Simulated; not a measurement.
# Timings for CH5GeSi: HF and r²SCAN

CH5GeSi has 8 atoms, and is taken here as neutral and with spin multiplicity 2. A run at the r²SCAN-D4/def2-SVP level (89 basis functions) took 6.9 s, on 2 threads of an Arm Neoverse V1. Every run below took under ten seconds.

Neighbour distances: Ge–Si 2.17 Å, Si–C 1.91 Å, C–H 1.09 Å. No bond of normal length joins CH3GeSi, H and H, which come within 0.78 Å. Single points, computed with an electronic-structure code. Settings: unrestricted. Each run used 2 threads of an Arm Neoverse V1.
- r²SCAN-D4 (def2-SVP, 89 functions; no search from other starts): 6.9 s; energy −2407.05663 hartree
- HF (STO-3G, 37 functions): 3.3 s; energy −2377.47159 hartree

No cost ratio is given, since the runs differ in settings. ⟨S²⟩ of the unrestricted determinant reaches 1.41, against 0.75 for a pure spin state.

The r²SCAN-D4/def2-SVP run was launched with `dft run input.yaml --threads 2 --pin off --max-ram 4350MiB --events-out events.jsonl --progress --plain --runs-dir runs`.

Each time is the wall time of a single run on a host shared with other jobs, which makes it rough. The program was a development build of December 2026, and later builds may differ in speed. Unless noted, its times include a search for a lower state from other starts. The results hold for the settings shown, and need not be converged.
